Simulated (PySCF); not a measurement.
# How long does MP2 take for Si2NH8?

Si2NH8 has 11 atoms, and is taken here as neutral and with spin multiplicity 2. A run at the MP2/def2-TZVPP level (227 basis functions) took 65 s in PySCF, on 2 threads of an Intel Xeon Platinum 8259CL (Cascade Lake).

Neighbour distances: Si–Si 2.34 Å, Si–H 1.49 to 1.56 Å, N–H 1.03 Å. No bond of normal length joins Si2H6 and NH2, which come within 1.64 Å. The geometry comes from a search for a transition state. Single points, run with PySCF 2.14.0. Settings: unrestricted; density fitting. Each one ran with 2 threads of an Intel Xeon Platinum 8259CL (Cascade Lake).

| Method | Basis | Energy (hartree) | Correlation energy (hartree) | Dipole (D) | Wall time | Notes |
| --- | --- | --- | --- | --- | --- | --- |
| PBE-D4 | def2-TZVPP (227 functions) | −638.11584 | – | 1.44 | 26 s |  |
| SVWN5 | def2-TZVPP (227 functions) | −635.64731 | – | 1.56 | 18 s |  |
| r²SCAN-D4 | def2-TZVPP (227 functions) | −638.40556 | – | 1.45 | 51 s |  |
| B3LYP-D4 | def2-TZVPP (227 functions) | −638.55713 | – | 1.47 | 25 s |  |
| PBE0-D4 | def2-TZVPP (227 functions) | −638.17956 | – | 1.47 | 4.2 min |  |
| ωB97M-V | def2-TZVPP (227 functions) | −638.39139 | – | 1.48 | 2.1 min |  |
| B2PLYP | def2-TZVPP (227 functions) | −638.19150 | – | – | 3.5 min | 11 frozen orbitals |
| MP2 | def2-TZVPP (227 functions) | −637.39486 | −0.46395 | – | 65 s | 11 frozen orbitals |
| CCSD(T) | def2-SVP (90 functions) | −637.10098 | −0.44730 | – | 2.8 min | 11 frozen orbitals |

At the same numerical settings on the same kind of machine, ωB97M-V/def2-TZVPP took about 4.9 times as long as PBE-D4/def2-TZVPP, B2PLYP/def2-TZVPP about 8.1 times and MP2/def2-TZVPP about 2.5 times. No ratio to PBE-D4/def2-TZVPP is drawn for CCSD(T)/def2-SVP, since the runs differ in settings.

The MP2/def2-TZVPP run was launched with `python input.py`.

Times are wall-clock times, each measured once on a shared host, where other jobs can slow it. The results hold for the settings shown, and need not be converged.
